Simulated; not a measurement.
FeCl3 at 10 levels of theory: results, times and hardware

FeCl3 has 4 atoms, and is taken here as neutral and with spin multiplicity 4, which need not be its ground state. A run at the CCSD(T)/def2-SVP level (85 basis functions) finished in 13 s, on 4 threads of an Intel Xeon Platinum 8559C (Emerald Rapids), building on an earlier run. Every run below took under a minute.

Neighbour distances: Fe–Cl 2.09 to 2.11 Å. Single points, computed with an electronic-structure code. Settings: unrestricted; no search from other starts. Each one ran with 4 threads of an Intel Xeon Platinum 8559C (Emerald Rapids).

Method     Basis                      Energy (hartree)  Correlation energy (hartree)  Wall time  Notes
PBE-D4     def2-TZVP (156 functions)  −2643.70279       –                             2.4 s      started from an earlier run
r²SCAN-D4  def2-TZVP (156 functions)  −2644.38492       –                             7.5 s      started from an earlier run
HF         STO-3G (45 functions)      −2612.87412       –                             0.50 s
HSE06-D4   def2-TZVP (156 functions)  −2643.76418       –                             5.5 s      started from an earlier run
PBE0-D4    def2-TZVP (156 functions)  −2643.79294       –                             5.5 s      started from an earlier run
ωB97M-V    def2-TZVP (156 functions)  −2644.31510       –                             15 s       started from an earlier run
MP2        def2-TZVP (156 functions)  −2642.01092       −0.96817                      20 s       20 frozen orbitals; started from an earlier run
RPA@PBE    def2-TZVP (156 functions)  −2642.55916       −1.71067                      3.1 s      20 frozen orbitals; started from an earlier run
CCSD(T)    def2-SVP (85 functions)    −2641.13183       −0.73583                      13 s       20 frozen orbitals; started from an earlier run

No ratio to PBE-D4/def2-TZVP is drawn for the higher levels, because of different settings or a start from an earlier run. ⟨S²⟩ of the unrestricted determinant reaches 4.73, against 3.75 for a pure spin state. The T1 diagnostic reaches 0.072, so coupled cluster is less dependable here than usual.

Another geometry was used too. Neighbour distances: Fe–Cl 2.10 to 2.11 Å. Single points, computed with an electronic-structure code. Settings: def2-TZVP (156 functions); unrestricted; no search from other starts; started from an earlier run. Each one ran with 4 threads of an Arm Neoverse V1.

Method    Energy (hartree)  Wall time  Notes
PBE-D4    −2643.70271       4.7 s
PBE-QIDH  −2643.34663       12 s       20 frozen orbitals

No ratio is drawn from the two times, because of a start from an earlier run. ⟨S²⟩ of the unrestricted determinant reaches 4.35, against 3.75 for a pure spin state.

The CCSD(T)/def2-SVP run was launched with:
    dft run in.yaml --threads 4 --pin off --events-out ev --progress --plain --max-ram 3916MiB

Each time is the wall time of a single run on a shared host, where other jobs can slow it. The times of the program are those of a development build of December 2026. The results hold for the settings shown, and need not be converged.
